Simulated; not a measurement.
# Timings for C5H6F: r²SCAN, CCSD(T) and more

C5H6F (SMILES FC1[CH+]C=CC1) has 12 atoms, and is taken here with a charge of +1 and with spin multiplicity 1. A run at the CCSD(T)/def2-SVP level (114 basis functions) needed 18 s, on 2 threads of an Intel Xeon at 2.7 GHz.

Neighbour distances: C–F 1.35 Å, C–C 1.39 to 1.55 Å, C–H 1.09 to 1.12 Å. Single points, run with an electronic-structure code. Each run used 2 threads of an Intel Xeon at 2.7 GHz.
- MP2 (def2-TZVPP, 270 functions; 6 frozen orbitals): 11 s; energy −293.09658 hartree, correlation energy −1.01280 hartree
- CCSD(T) (def2-SVP, 114 functions; 6 frozen orbitals): 18 s; energy −292.63700 hartree, correlation energy −0.89458 hartree

No cost ratio is given, since the runs differ in settings.

Another geometry was used too. Neighbour distances: C–F 1.35 Å, C–C 1.38 to 1.54 Å, C–H 1.08 to 1.11 Å. Single point, run with an electronic-structure code. Settings: def2-SVP (114 functions); no search from other starts. r²SCAN-D4 took 2.5 s on 2 threads of an Intel Xeon at 2.7 GHz. Result: energy −293.26627 hartree.

The CCSD(T)/def2-SVP run was launched with `dft run input.yaml --threads 2 --pin off --max-ram 4350MiB --events-out events.jsonl --progress --plain --runs-dir runs`.

Each time is the wall time of a single run on a host shared with other jobs, which makes it rough. The program was a development build of December 2026, and later builds may differ in speed. Unless noted, its times include a search for a lower state from other starts. The results hold for the settings shown, and need not be converged.
